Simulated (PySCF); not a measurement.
# What BHandHLYP and PBE0 cost for C3H8F3GeN

C3H8F3GeN (SMILES FC(F)(F)CC[NH][GeH3]) has 16 atoms, and is taken here as neutral and with spin multiplicity 1. A TDDFT calculation at the PBE0/def2-SVPD level (251 basis functions) finished in 65 s in PySCF, on 1 thread of an Arm Neoverse V1. Every run below took under five minutes.

Neighbour distances include: Ge–N 1.81 Å, C–F 1.34 Å, C–N 1.45 Å, C–C 1.51 to 1.54 Å. TDDFT calculations with polarisability, computed with PySCF 2.14.0 (with in-house routines). Settings: def2-SVPD (251 functions); density fitting. Hardware for each run: 1 thread of an Arm Neoverse V1.

| Method | Lowest singlet excitation (eV) | HOMO–LUMO gap (eV) | Wall time | Notes |
| --- | --- | --- | --- | --- |
| BHandHLYP | 6.31 | 8.97 | 62 s | 3 singlets and 5 triplets |
| PBE0 | 5.76 | 7.09 | 65 s | 6 singlets and 2 triplets |

No cost ratio is given, since the runs differ in settings.

Each time is the wall time of a single run on a host shared with other jobs, which makes it rough. The results hold for the settings shown, and need not be converged.
